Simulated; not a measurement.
# Timings for Ga47N47: r²SCAN and HSE06

The system is a supercell of composition Ga47N47. A run at the HSE06 level (94 atoms, 1×1×1 shifted k mesh) finished in 40 s, on one NVIDIA GB200 GPU and 8 threads of an Arm Neoverse V2. Every run below took under a minute.

Cell: 94 atoms, edges of 9.548, 11.025 and 10.371 Å, angles of 90°, 11.61 Å³ per atom. Single points with forces, populations and analysis of states, computed with an electronic-structure code. Settings: a 1×1×1 shifted k mesh; no spin polarisation; symmetry off. Each run used one NVIDIA GB200 GPU and 8 threads of an Arm Neoverse V2.

| Method | Basis | Gap (eV) | Largest force (eV/Å) | Wall time |
| --- | --- | --- | --- | --- |
| r²SCAN | PAW, 500 eV | 0.14 | 0.036 | 5.0 s |
| HSE06 | PAW, 420 eV | 0.36 | 0.223 | 40 s |

No ratio is drawn from the two times, since the runs differ in settings. At one k point in this cell, the results of HSE06 may be off.

The HSE06 run was launched with `dft run in.yaml --threads 8 --pin off --max-ram 118750MiB --runs-dir r --events-out ev --progress --plain --backend cuda --devices 0, --max-vram 170GiB`.

Times are wall-clock times, each measured once on a shared host, where other jobs can slow it. Other jobs may have used the GPU too. The times of the program are those of a development build of December 2026. Gaps lie between the cell's highest filled and lowest empty level on the k mesh. Results belong to these settings; their convergence is not shown here.
